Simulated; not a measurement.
What PBEsol and HSE06 cost for In32AsO47

The system is a supercell of composition In32AsO47 with a charge of −1 per cell. A run at the HSE06 level (80 atoms, 1×1×1 shifted k mesh) finished in 26 s, on one NVIDIA GB200 GPU and 8 threads of an Arm Neoverse V2. Every run below took under a minute.

Cell: 80 atoms, edges of 10.161 Å, angles of 90°, 13.12 Å³ per atom. Single point with forces, populations and analysis of states, computed with an electronic-structure code. Settings: plane waves to 420 eV with PAW; a 1×1×1 shifted k mesh; no spin polarisation; symmetry off. HSE06 took 26 s on one NVIDIA GB200 GPU and 8 threads of an Arm Neoverse V2. Result: gap 1.78 eV, largest force 0.400 eV/Å.

Starting cell: 80 atoms, edges of 10.161 Å, angles of 90°, 13.12 Å³ per atom. Its atoms' positions may differ from those above. Relaxation of the atoms, run with an electronic-structure code. Further output: populations. Settings: plane waves to 420 eV with PAW; a 1×1×1 shifted k mesh; no spin polarisation; symmetry off. PBEsol took 5.9 s on one NVIDIA GB200 GPU and 8 threads of an Arm Neoverse V2. Result: gap 0.96 eV.

The HSE06 run was launched with:
    dft run in.yaml --threads 8 --pin off --max-ram 118750MiB --runs-dir r --events-out ev --progress --plain --backend cuda --devices 0, --max-vram 170GiB

Times are wall-clock times, each measured once on a host shared with other jobs, which makes it rough. Other jobs may have used the GPU too. The times of the program are those of a development build of December 2026. Gaps lie between the cell's highest filled and lowest empty level on the k mesh. Results belong to these settings; their convergence is not shown here.
